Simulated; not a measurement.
# C8H21GeN at 3 levels of theory: results, times and hardware

C8H21GeN has 31 atoms, and is taken here as neutral and with spin multiplicity 3, which need not be its ground state. A run at the PBE0-D4/def2-TZVP level (453 basis functions) took 61 s, on 4 threads of an Arm Neoverse V2.

Neighbour distances include: Ge–N 1.87 Å, Ge–C 1.98 to 1.99 Å, C–N 1.45 Å, C–C 1.53 to 1.54 Å. Single points, computed with an electronic-structure code. Settings: def2-TZVP (453 functions); unrestricted; no search from other starts. Hardware for each run: 4 threads of an Arm Neoverse V2.
- PBE-D4 (started from an earlier run): 30 s; energy −2448.40671 hartree
- r²SCAN-D4 (started from an earlier run): 56 s; energy −2448.98159 hartree
- PBE0-D4: 61 s; energy −2448.51303 hartree

No ratio to PBE-D4 is drawn for r²SCAN-D4 or PBE0-D4, because of different settings or a start from an earlier run.

The PBE0-D4 run was launched with `dft run in.yaml --threads 4 --pin off --events-out ev --progress --plain --max-ram 6963MiB`.

Each time is the wall time of a single run on a host shared with other jobs, which makes it rough. The program was a development build of December 2026, and later builds may differ in speed. Results belong to these settings; their convergence is not shown here.
